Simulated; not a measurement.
# How long does CCSD(T) take for B2NH4?

B2NH4 (SMILES [BH]BN) has 7 atoms, and is taken here as neutral and with spin multiplicity 2. A run at the CCSD(T)/def2-TZVPP level (149 basis functions) finished in 30 s, on 2 threads of an AMD EPYC 7B13 (Zen 3).

Neighbour distances: B–N 1.40 Å, B–B 1.59 Å, N–H 1.00 Å, B–H 1.18 to 1.21 Å. Single points, computed with an electronic-structure code. Settings: def2-TZVPP (149 functions); unrestricted. Hardware for each run: 2 threads of an AMD EPYC 7B13 (Zen 3).

| Method | Energy (hartree) | Correlation energy (hartree) | Wall time | Notes |
| --- | --- | --- | --- | --- |
| PBE-D4 | −106.68106 | – | 2.2 s |  |
| r²SCAN-D4 | −106.76993 | – | 4.1 s |  |
| B3LYP-D4 | −106.85773 | – | 2.5 s |  |
| PBE0-D4 | −106.69883 | – | 2.2 s |  |
| ωB97M-V | −106.77883 | – | 7.0 s |  |
| CCSD(T) | −106.58218 | −0.43944 | 30 s | 3 frozen orbitals |

No ratio to PBE-D4 is drawn for the higher levels, because of different settings or searches for a lower state.

The CCSD(T) run was launched with `dft run in.yaml --threads 2 --pin off --events-out ev --progress --plain --max-ram 4352MiB`.

Times are wall-clock times, each measured once on a shared host, where other jobs can slow it. The program was a development build of December 2026, and later builds may differ in speed. Unless noted, its times include a search for a lower state from other starts. Results belong to these settings; their convergence is not shown here.
